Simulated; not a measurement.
# Al9N8H24: results and run times by method

Al9N8H24 has 41 atoms, and is taken here with a charge of −1 and with spin multiplicity 3, which need not be its ground state. A run at the PBE0-D4/def2-TZVP level (725 basis functions) finished in 23 s, on one NVIDIA H100 GPU and 2 threads of an AMD EPYC 7R13 (Zen 3). Every run below took under a minute.

Neighbour distances: Al–N 1.89 to 2.01 Å, Al–H 1.60 to 1.64 Å, N–H 1.03 to 1.04 Å. Single points, run with an electronic-structure code. Settings: def2-TZVP (725 functions); unrestricted; no search from other starts; density fitting. Each one ran with one NVIDIA H100 GPU and 2 threads of an AMD EPYC 7R13 (Zen 3).
- PBE-D4 (started from an earlier run): 14 s; energy −2633.53308 hartree
- PBE0-D4: 23 s; energy −2633.75898 hartree

No cost ratio is given, since the runs differ in settings. The highest filled level lies above zero in at least one run, where the extra charge is then held only by the finite basis.

The PBE0-D4 run was launched with `dft run in.yaml --threads 2 --pin off --events-out ev --progress --plain --max-ram 32768MiB --backend cuda --devices 0, --max-vram 18GiB`.

Times are wall-clock times, each measured once on a host shared with other jobs, which makes it rough. Other jobs may have used the GPU too. The times of the program are those of a development build of December 2026. Results belong to these settings; their convergence is not shown here.
